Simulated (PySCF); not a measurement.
# Timings for GeH2Br2: RPA@PBE and G₀W₀@PBE0

The system is GeH2Br2 in a periodic box. A run at the G₀W₀@PBE0 level (5 atoms, 1×1×1 k mesh) finished in 28 s in PySCF, on 2 threads of an Intel Xeon at 2.7 GHz, building on an earlier run.

Cell: 5 atoms, edges of 13.000, 12.000 and 12.000 Å, angles of 90°. Single points, computed with PySCF 2.14.0. Settings: Gaussian basis def2-svp (all-electron); a 1×1×1 k mesh; no spin polarisation; integrals read from an earlier run. Each run used 2 threads of an Intel Xeon at 2.7 GHz.

| Method | Gap (eV) | Correlation energy (eV/atom) | Wall time | Notes |
| --- | --- | --- | --- | --- |
| RPA@PBE | – | −5.281 | 48 s | 27 frozen bands; time includes a second solve with a finite-size correction |
| G₀W₀@PBE0 | 11.80 | – | 28 s | 27 frozen bands |

No cost ratio is given, because of a start from an earlier run. The 11.80 eV of G₀W₀@PBE0 is a quasiparticle gap; its starting point has 7.43 eV.

The G₀W₀@PBE0 run was launched with `OMP_NUM_THREADS=2 python -u run.py > log`.

Each time is the wall time of a single run on a shared host, where other jobs can slow it. Gaps lie between the cell's highest filled and lowest empty level on the k mesh. Results belong to these settings; their convergence is not shown here.
